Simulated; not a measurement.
# How long does CCSD(T) take for C2H7NO?

C2H7NO (SMILES C=O.CN) has 11 atoms, and is taken here as neutral and with spin multiplicity 1. A run at the CCSD(T)/def2-TZVPPD level (270 basis functions) finished in 2.7 min, on 4 threads of an Arm Neoverse V1. Every run below took under five minutes.

Neighbour distances: C–O 1.20 Å, C–N 1.45 Å, N–H 1.01 Å, C–H 1.09 to 1.11 Å. No bond of normal length joins CH5N and CH2O, which come within 2.30 Å. Single points, computed with an electronic-structure code. Each run used 4 threads of an Arm Neoverse V1.

| Method | Basis | Energy (hartree) | Correlation energy (hartree) | HOMO–LUMO gap (eV) | Wall time | Notes |
| --- | --- | --- | --- | --- | --- | --- |
| BLYP-D4 | def2-TZVPPD (270 functions) | −210.39461 | – | – | 2.1 s |  |
| PBE-D4 | def2-TZVPPD (270 functions) | −210.19887 | – | – | 1.9 s |  |
| B97M-V | def2-TZVPPD (270 functions) | −210.41847 | – | – | 7.5 s |  |
| r²SCAN-D4 | def2-TZVPPD (270 functions) | −210.33044 | – | – | 3.5 s |  |
| HF | STO-3G (27 functions) | −206.38630 | – | – | 0.10 s |  |
| B3LYP-D4 | def2-TZVPPD (270 functions) | −210.47251 | – | – | 2.4 s |  |
| HSE06-D4 | def2-TZVPPD (270 functions) | −210.19852 | – | – | 2.4 s |  |
| PBE0-D4 | def2-TZVPPD (270 functions) | −210.21014 | – | 5.51 | 2.3 s |  |
| B2PLYP | def2-TZVPPD (270 functions) | −210.28730 | – | – | 7.0 s | 4 frozen orbitals |
| MP2 | def2-QZVPPD (486 functions) | −210.04536 | −0.85709 | – | 33 s | 4 frozen orbitals |
| CCSD(T) | def2-TZVPPD (270 functions) | −210.04914 | −0.87019 | – | 2.7 min | 4 frozen orbitals |

At the same numerical settings on the same kind of machine, PBE0-D4/def2-TZVPPD took about 1.2 times as long as PBE-D4/def2-TZVPPD, B2PLYP/def2-TZVPPD about 3.8 times and CCSD(T)/def2-TZVPPD about 88 times. No ratio to PBE-D4/def2-TZVPPD is drawn for MP2/def2-QZVPPD, since the runs differ in settings.

The CCSD(T)/def2-TZVPPD run was launched with `dft run in.yaml --threads 4 --pin off --events-out ev --progress --plain --max-ram 9574MiB`.

Each time is the wall time of a single run on a shared host, where other jobs can slow it. The program was a development build of December 2026, and later builds may differ in speed. Unless noted, its times include a search for a lower state from other starts. Results belong to these settings; their convergence is not shown here.
